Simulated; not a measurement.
# What r²SCAN and HSE06 cost for Sn31BiTe31

The system is a supercell of composition Sn31BiTe31 with a charge of −1 per cell. A run at the HSE06 level (63 atoms, 1×1×1 shifted k mesh) needed 62 s, on one NVIDIA GB200 GPU and 8 threads of an Arm Neoverse V2. Every run below took under five minutes.

Cell: 63 atoms, edges of 12.569 Å, angles of 90°, 31.52 Å³ per atom. Single points with forces, populations and analysis of states, run with an electronic-structure code. Settings: a 1×1×1 shifted k mesh; no spin polarisation; symmetry off. Each run used one NVIDIA GB200 GPU and 8 threads of an Arm Neoverse V2.

| Method | Basis | Gap (eV) | Largest force (eV/Å) | Wall time |
| --- | --- | --- | --- | --- |
| r²SCAN | PAW, 500 eV | 0.19 | 0.122 | 6.4 s |
| HSE06 | PAW, 420 eV | – | 0.074 | 62 s |

No ratio is drawn from the two times, since the runs differ in settings. At one k point in this cell, the results of HSE06 may be off.

The HSE06 run was launched with `dft run in.yaml --threads 8 --pin off --max-ram 118750MiB --runs-dir r --events-out ev --progress --plain --backend cuda --devices 0, --max-vram 170GiB`.

Times are wall-clock times, each measured once on a shared host, where other jobs can slow it. Other jobs may have used the GPU too. The program was a development build of December 2026, and later builds may differ in speed. Gaps lie between the cell's highest filled and lowest empty level on the k mesh. Results belong to these settings; their convergence is not shown here.
